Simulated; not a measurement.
The cost of calculations on CH5MoNS2

CH5MoNS2 (SMILES [CH3][Mo]([NH2])(=[S])=[S]) has 10 atoms, and is taken here as neutral and with spin multiplicity 1. A run at the CCSD(T)/def2-TZVPP level (272 basis functions) took 6.8 min, on 4 threads of an Arm Neoverse V1. Every run below took under ten minutes.

Neighbour distances include: Mo–S 2.10 Å, Mo–N 1.90 Å, Mo–C 2.10 Å, N–H 1.01 Å. Single points, computed with an electronic-structure code. Settings: core potential. Each run used 4 threads of an Arm Neoverse V1.

Method     Basis                       Energy (hartree)  Correlation energy (hartree)  HOMO–LUMO gap (eV)  Dipole (D)  Wall time  Notes
BLYP-D4    def2-TZVPP (272 functions)  −960.63894        –                             2.50                –           3.1 s
revPBE-D4  def2-TZVPP (272 functions)  −960.59133        –                             2.54                –           3.2 s
B97M-V     def2-TZVPP (272 functions)  −960.45832        –                             2.92                –           14 s
r²SCAN-D4  def2-TZVPP (272 functions)  −960.60464        –                             2.80                3.66        8.0 s      also forces
HSE06-D4   def2-TZVPP (272 functions)  −960.23795        –                             3.55                –           5.5 s
PBE0-D4    def2-TZVPP (272 functions)  −960.25827        –                             4.31                –           4.8 s
ωB97X-V    def2-TZVPP (272 functions)  −960.43746        –                             8.44                –           13 s
B2PLYP     def2-TZVPP (272 functions)  −960.25240        –                             –                   –           9.5 s      12 frozen orbitals
MP2        def2-QZVPP (485 functions)  −959.44096        −1.48102                      –                   –           36 s       12 frozen orbitals
RPA@PBE    def2-TZVPP (272 functions)  −959.87088        −2.01759                      –                   –           8.0 s      12 frozen orbitals
CCSD(T)    def2-TZVPP (272 functions)  −959.34664        −1.41823                      –                   –           6.8 min    12 frozen orbitals

With matching settings and hardware, B2PLYP/def2-TZVPP took about 3.1 times as long as BLYP-D4/def2-TZVPP, RPA@PBE/def2-TZVPP about 2.6 times and CCSD(T)/def2-TZVPP about 130 times. No ratio to BLYP-D4/def2-TZVPP is drawn for r²SCAN-D4/def2-TZVPP or MP2/def2-QZVPP, since the runs differ in settings.

The CCSD(T)/def2-TZVPP run was launched with:
    dft run in.yaml --threads 4 --pin off --events-out ev --progress --plain --max-ram 10444MiB

Each time is the wall time of a single run on a host shared with other jobs, which makes it rough. The times of the program are those of a development build of December 2026. Unless noted, its times include a search for a lower state from other starts. Results belong to these settings; their convergence is not shown here.
